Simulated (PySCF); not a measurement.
# C4H6P2Si at 2 levels of theory: results, times and hardware

C4H6P2Si (SMILES [SiH3]c1ccpcp1) has 13 atoms, and is taken here as neutral and with spin multiplicity 1. An NMR calculation at the PBE0/pcSseg-1 level (170 basis functions) needed 23 s in PySCF, on 1 thread of an Arm Neoverse V1. Every run below took under a minute.

Neighbour distances include: C–P 1.69 to 1.80 Å, Si–C 1.85 Å, C–C 1.39 to 1.40 Å, Si–H 1.40 to 1.55 Å. TDDFT calculation with polarisability, run with PySCF 2.14.0 (with in-house routines). Settings: def2-SVPD (200 functions); density fitting. CAM-B3LYP (5 singlets and 2 triplets) took 30 s on 1 thread of an Arm Neoverse V1. Result: lowest singlet excitation 3.73 eV, HOMO–LUMO gap 6.98 eV.

The geometry is the same as above. NMR calculation with field gradients and a triplet excitation, computed with PySCF 2.14.0 (with in-house routines). Settings: pcSseg-1 (170 functions); density fitting. PBE0 took 23 s on 1 thread of an Arm Neoverse V1. Result: mean C shielding 21.2 ppm, mean H shielding 24.43 ppm, HOMO–LUMO gap 4.74 eV.

Times are wall-clock times, each measured once on a shared host, where other jobs can slow it. Results belong to these settings; their convergence is not shown here.
